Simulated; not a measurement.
# What HF and r²SCAN cost for CH2MgNNa

CH2MgNNa (SMILES C#[N+][MgH-][Na]) has 6 atoms, and is taken here as neutral and with spin multiplicity 1. A run at the r²SCAN-D4/def2-SVP level (71 basis functions) took 2.2 s, on 1 thread of an Arm Neoverse V2. Every run below took under ten seconds.

Neighbour distances include: Na–Mg 2.74 Å, Mg–N 2.31 Å, C–N 1.16 Å, Mg–H 1.85 Å. Single points, computed with an electronic-structure code. Each one ran with 1 thread of an Arm Neoverse V2.
- r²SCAN-D4 (def2-SVP, 71 functions; no search from other starts): 2.2 s; energy −456.04432 hartree
- HF (STO-3G, 30 functions): 0.12 s; energy −448.99039 hartree

No ratio is drawn from the two times, since the runs differ in settings.

The r²SCAN-D4/def2-SVP run was launched with `dft run input.yaml --threads 1 --pin off --max-ram 2610MiB --events-out events.jsonl --progress --plain --runs-dir runs`.

Times are wall-clock times, each measured once on a host shared with other jobs, which makes it rough. The program was a development build of December 2026, and later builds may differ in speed. Unless noted, its times include a search for a lower state from other starts. The results hold for the settings shown, and need not be converged.
